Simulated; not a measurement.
C2HF5O at 2 levels of theory: results, times and hardware

C2HF5O (SMILES OC(F)(F)C(F)(F)F) has 9 atoms, and is taken here as neutral and with spin multiplicity 3, which need not be its ground state. A run at the PBE0/def2-SVPD level (186 basis functions) finished in 20 s, on 2 threads of an AMD EPYC 7R43 (Zen 3).

Neighbour distances: C–F 1.32 to 1.35 Å, C–O 1.34 Å, C–C 1.54 Å, O–H 0.97 Å. Single point, run with an electronic-structure code. Settings: def2-SVPD (186 functions); unrestricted. PBE0 took 20 s on 2 threads of an AMD EPYC 7R43 (Zen 3). Result: energy −649.85839 hartree.

Another geometry was used too. Neighbour distances: C–F 1.33 to 1.36 Å, C–O 1.32 Å, C–C 1.55 Å, O–H 0.97 Å. Single point, computed with an electronic-structure code. Settings: def2-SVP (117 functions); unrestricted; no search from other starts. r²SCAN-D4 took 7.5 s on 2 threads of an AMD EPYC 7R43 (Zen 3). Result: energy −650.15335 hartree.

The PBE0/def2-SVPD run was launched with:
    dft run input.yaml --threads 2 --pin off --max-ram 5220MiB --events-out events.jsonl --progress --plain --runs-dir runs

Each time is the wall time of a single run on a shared host, where other jobs can slow it. The times of the program are those of a development build of December 2026. Unless noted, its times include a search for a lower state from other starts. The results hold for the settings shown, and need not be converged.
